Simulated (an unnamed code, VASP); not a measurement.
Mg7CdO8: results and run times by method

The system is a periodic cell of composition Mg7CdO8. A run at the HSE06 level (64 atoms, 1×1×1 shifted k mesh) took 45 s in the unnamed code, on one NVIDIA H100 GPU and 2 threads of an AMD EPYC 7R13 (Zen 3).

Cell: 64 atoms, space group Pm, edges of 8.588 Å, angles of 90°, 9.90 Å³ per atom. Single point with forces, populations and analysis of states, computed with the unnamed code. Settings: plane waves to 420 eV with PAW; a 1×1×1 shifted k mesh; no spin polarisation; symmetry off. HSE06 took 45 s on one NVIDIA H100 GPU and 2 threads of an AMD EPYC 7R13 (Zen 3). Result: gap 5.41 eV, largest force 0.116 eV/Å.

The cell is the same as above. Single point with forces and stress, computed with VASP 6.6.1. Settings: plane waves to 520 eV with PAW (Cd, Mg, O); a 1×1×1 shifted k mesh; no spin polarisation; symmetry off; PBEsol. Result: gap 3.70 eV, pressure −0.1 GPa, largest force 0.128 eV/Å.

The HSE06 run was launched with:
    dft run in.yaml --threads 2 --pin off --max-ram 30400MiB --runs-dir r --events-out ev --progress --plain --backend cuda --devices 0, --max-vram 18GiB

Each time is the wall time of a single run on a shared host, where other jobs can slow it. Other jobs may have used the GPU too. The times of the unnamed code are those of a development build of December 2026. Gaps are read on the k mesh, which can miss the band edges. The 1×1×1 mesh is coarse, and a denser one would cost more. The results hold for the settings shown, and need not be converged.
